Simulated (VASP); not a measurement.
# Sc2CO at 2 levels of theory: results, times and hardware

The system is a crystal of composition Sc2CO. A run at the r²SCAN level (4 atoms, 6×6×6 k mesh) finished in 4.5 min in VASP, with 1 MPI rank on an Intel Xeon Platinum 8488C (Sapphire Rapids).

Cell: 4 atoms, space group R-3m, edges of 5.612 Å, angles of 33.6°, 12.04 Å³ per atom. Single points with forces and stress, run with VASP 6.6.1. Settings: no spin polarisation.

| Method | Basis | k mesh | Gap (eV) | Pressure (GPa) | Largest force (eV/Å) | Wall time | Hardware | Notes |
| --- | --- | --- | --- | --- | --- | --- | --- | --- |
| PBE | PAW (C, O, Sc_sv), 520 eV | 10×10×10 | none | 1.2 | 0.043 | 13 min | 1 MPI rank, AMD EPYC 7R43 (Zen 3) | also fields on a grid |
| r²SCAN | PAW (C, O, Sc_sv), 660 eV | 6×6×6 | none | 0.0 | 0.006 | 4.5 min | 1 MPI rank, Intel Xeon Platinum 8488C (Sapphire Rapids) |  |

No cost ratio is given, since the runs differ in hardware and settings. The time of r²SCAN includes a first step with PBE, which took 77 s.

Each step of the r²SCAN run was launched with `mpirun -np 1 vasp_std > vasp.out`.

Times are wall-clock times, each measured once on a host shared with other jobs, which makes it rough. Results belong to these settings; their convergence is not shown here.
